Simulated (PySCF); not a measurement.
# Timings for C7H15FSi: PBE0 and B3LYP

C7H15FSi (SMILES C[Si](C)(C)CC=CCF) has 24 atoms, and is taken here as neutral and with spin multiplicity 1. A run at the B3LYP/6-31+G* level (196 basis functions) finished in 44 s in PySCF, on 1 thread of an AMD EPYC. Every run below took under five minutes.

Neighbour distances: Si–C 1.91 to 1.93 Å, C–F 1.38 Å, C–C 1.32 to 1.50 Å, C–H 1.08 to 1.10 Å. NMR calculation with field gradients, computed with PySCF 2.14.0 (with in-house routines). Settings: 6-31G* (160 functions); density fitting. PBE0 took 69 s on 1 thread of an AMD EPYC. Result: mean C shielding 147.9 ppm, mean H shielding 30.69 ppm, HOMO–LUMO gap 7.27 eV.

The geometry is the same as above. Single point, computed with PySCF 2.14.0 (with in-house routines). Settings: 6-31+G* (196 functions); density fitting. B3LYP took 44 s on 1 thread of an AMD EPYC. Result: energy −665.13593 hartree, HOMO–LUMO gap 6.21 eV, dipole 2.65 D.

Each time is the wall time of a single run on a host shared with other jobs, which makes it rough. Results belong to these settings; their convergence is not shown here.
